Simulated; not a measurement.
# GeH3I: results and run times by method

GeH3I has 5 atoms, and is taken here as neutral and with spin multiplicity 1. A run at the r²SCAN-D4/def2-SVP level (73 basis functions) took 1.9 s, on 2 threads of an Arm Neoverse N1. Every run below took under ten seconds.

Neighbour distances: Ge–I 2.54 Å, Ge–H 1.68 Å. No bond of normal length joins GeHI, H and H, which come within 0.80 Å. Single points, run with an electronic-structure code. Each one ran with 2 threads of an Arm Neoverse N1.

| Method | Basis | Energy (hartree) | Wall time | Notes |
| --- | --- | --- | --- | --- |
| r²SCAN-D4 | def2-SVP (73 functions) | −2376.32515 | 1.9 s | no search from other starts; core potential |
| HF | STO-3G (48 functions) | −8904.11785 | 1.0 s |  |

No ratio is drawn from the two times, since the runs differ in settings.

The r²SCAN-D4/def2-SVP run was launched with `dft run input.yaml --threads 2 --pin off --max-ram 4350MiB --events-out events.jsonl --progress --plain --runs-dir runs`.

Times are wall-clock times, each measured once on a host shared with other jobs, which makes it rough. The times of the program are those of a development build of December 2026. Unless noted, its times include a search for a lower state from other starts. The results hold for the settings shown, and need not be converged.
